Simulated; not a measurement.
# Timings for CrO2Cl2: PBE, PBE0 and more

CrO2Cl2 has 5 atoms, and is taken here with a charge of +1 and with spin multiplicity 2. A run at the PBE0-D4/def2-SVP level (95 basis functions) finished in 30 s, on 4 threads of an Intel Xeon at 2.5 GHz (Skylake/Cascade Lake). Every run below took under five minutes.

Neighbour distances: Cr–Cl 2.04 Å, Cr–O 1.59 Å. Single points, computed with an electronic-structure code. Settings: unrestricted. Each run used 4 threads of an Intel Xeon at 2.5 GHz (Skylake/Cascade Lake).

| Method | Basis | Energy (hartree) | Wall time | Notes |
| --- | --- | --- | --- | --- |
| LDA | def2-TZVPP | −2108.91572 | 38 s |  |
| PBE-D4 | def2-TZVPP | −2114.43096 | 65 s |  |
| r²SCAN-D4 | def2-TZVPP | −2114.99136 | 1.8 min |  |
| B3LYP-D4 | def2-TZVPP | −2115.14518 | 71 s |  |
| PBE0-D4 | def2-SVP (95 functions) | −2113.72979 | 30 s |  |
| ωB97M-V | def2-TZVPP | −2114.89386 | 4.7 min |  |
| B2PLYP | def2-TZVPP | −2114.59729 | 4.7 min | 17 frozen orbitals |

No ratio to PBE-D4/def2-TZVPP is drawn for the higher levels, because of different settings or searches for a lower state. ⟨S²⟩ of the unrestricted determinant reaches 1.38, against 0.75 for a pure spin state.

The PBE0-D4/def2-SVP run was launched with `dft run input.yaml --threads 4 --pin off --max-ram 10240MiB --backend cpu --events-out ev --progress --plain --runs-dir out`.

Times are wall-clock times, each measured once on a shared host, where other jobs can slow it. The times of the program are those of a development build of December 2026. Unless noted, its times include a search for a lower state from other starts. Results belong to these settings; their convergence is not shown here.
